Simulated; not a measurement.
# What PBE and MP2 cost for C3H9As

C3H9As (SMILES CC[AsH]C) has 13 atoms, and is taken here as neutral and with spin multiplicity 3, which need not be its ground state. A run at the MP2/def2-SVP level (119 basis functions) finished in 6.5 s, on 4 threads of an Intel Xeon at 2.8 GHz. Every run below took under a minute.

Neighbour distances: C–As 1.97 to 1.98 Å, C–C 1.52 Å, As–H 1.53 Å, C–H 1.09 Å. Single point with forces, computed with an electronic-structure code. Settings: x2c-TZVPPall (267 functions); unrestricted; density fitting. PBE-D4 took 16 s on 4 threads of an Intel Xeon at 2.8 GHz. Result: energy −2379.93327 hartree, dipole 0.98 D.

Another geometry was used too. Neighbour distances: C–As 1.97 to 2.01 Å, C–C 1.55 Å, As–H 1.52 Å, C–H 1.03 to 1.13 Å. The geometry need not be a minimum. Single point, computed with an electronic-structure code. Settings: def2-SVP (119 functions); unrestricted; scalar-relativistic. MP2 (12 frozen orbitals) took 6.5 s on 4 threads of an Intel Xeon at 2.8 GHz. Result: energy −2372.59180 hartree, correlation energy −0.66398 hartree.

The MP2/def2-SVP run was launched with `dft run in.yaml --threads 4 --pin off --events-out ev --progress --plain --max-ram 10444MiB`.

Each time is the wall time of a single run on a shared host, where other jobs can slow it. The times of the program are those of a development build of December 2026. Unless noted, its times include a search for a lower state from other starts. Results belong to these settings; their convergence is not shown here.
